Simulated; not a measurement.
BSnH4Cl at 6 levels of theory: results, times and hardware

BSnH4Cl has 7 atoms, and is taken here as neutral and with spin multiplicity 1. A run at the CCSD(T)/def2-TZVPP level (179 basis functions) took 50 s, on 2 threads of an Arm Neoverse V2. Every run below took under a minute.

Neighbour distances: B–Sn 2.27 Å, Sn–H 1.78 Å, Cl–H 1.28 Å, B–H 1.20 Å. No bond of normal length joins HCl and BSnH3, which come within 2.42 Å. Single points, computed with an electronic-structure code. Settings: def2-TZVPP (179 functions); core potential. Each run used 2 threads of an Arm Neoverse V2.

Method     Energy (hartree)  Correlation energy (hartree)  HOMO–LUMO gap (eV)  Wall time  Notes
PBE-D4     −701.47185        –                             –                   1.8 s
r²SCAN-D4  −701.73618        –                             –                   3.7 s
B3LYP-D4   −701.81911        –                             –                   2.3 s
PBE0-D4    −701.52539        –                             3.37                2.4 s
ωB97M-V    −701.60993        –                             –                   8.0 s
CCSD(T)    −700.50389        −0.68892                      –                   50 s       10 frozen orbitals

With matching settings and hardware, r²SCAN-D4 took about 2.1 times as long as PBE-D4, ωB97M-V about 4.6 times and CCSD(T) about 28 times.

The CCSD(T) run was launched with:
    dft run in.yaml --threads 2 --pin off --events-out ev --progress --plain --max-ram 4352MiB

Times are wall-clock times, each measured once on a host shared with other jobs, which makes it rough. The times of the program are those of a development build of December 2026. Unless noted, its times include a search for a lower state from other starts. Results belong to these settings; their convergence is not shown here.
